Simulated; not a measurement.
# Timings for C3H2BrNSe: r²SCAN, CCSD(T) and more

C3H2BrNSe (SMILES Brc1cnc[se]1) has 8 atoms, and is taken here as neutral and with spin multiplicity 1. A run at the CCSD(T)/def2-SVP level (130 basis functions) took 55 s, on 2 threads of an Intel Xeon at 2.7 GHz. Every run below took under a minute.

Neighbour distances include: C–Br 1.87 Å, C–Se 1.87 to 1.89 Å, C–N 1.30 to 1.37 Å, C–C 1.37 Å. Single points, run with an electronic-structure code. Hardware for each run: 2 threads of an Intel Xeon at 2.7 GHz.

| Method | Basis | Energy (hartree) | Correlation energy (hartree) | Wall time | Notes |
| --- | --- | --- | --- | --- | --- |
| MP2 | def2-TZVPP (248 functions) | −5142.71767 | −1.22209 | 21 s | 22 frozen orbitals |
| CCSD(T) | def2-SVP (130 functions) | −5141.75816 | −1.07111 | 55 s | 22 frozen orbitals |

No cost ratio is given, since the runs differ in settings.

Another geometry was used too. Neighbour distances include: C–Br 1.88 Å, C–Se 1.88 to 1.89 Å, C–N 1.28 to 1.35 Å, C–C 1.36 Å. Single point, computed with an electronic-structure code. Settings: def2-SVP (130 functions); no search from other starts. r²SCAN-D4 took 3.3 s on 2 threads of an Intel Xeon at 2.7 GHz. Result: energy −5145.12038 hartree.

The CCSD(T)/def2-SVP run was launched with `dft run input.yaml --threads 2 --pin off --max-ram 4350MiB --events-out events.jsonl --progress --plain --runs-dir runs`.

Times are wall-clock times, each measured once on a shared host, where other jobs can slow it. The program was a development build of December 2026, and later builds may differ in speed. Unless noted, its times include a search for a lower state from other starts. The results hold for the settings shown, and need not be converged.
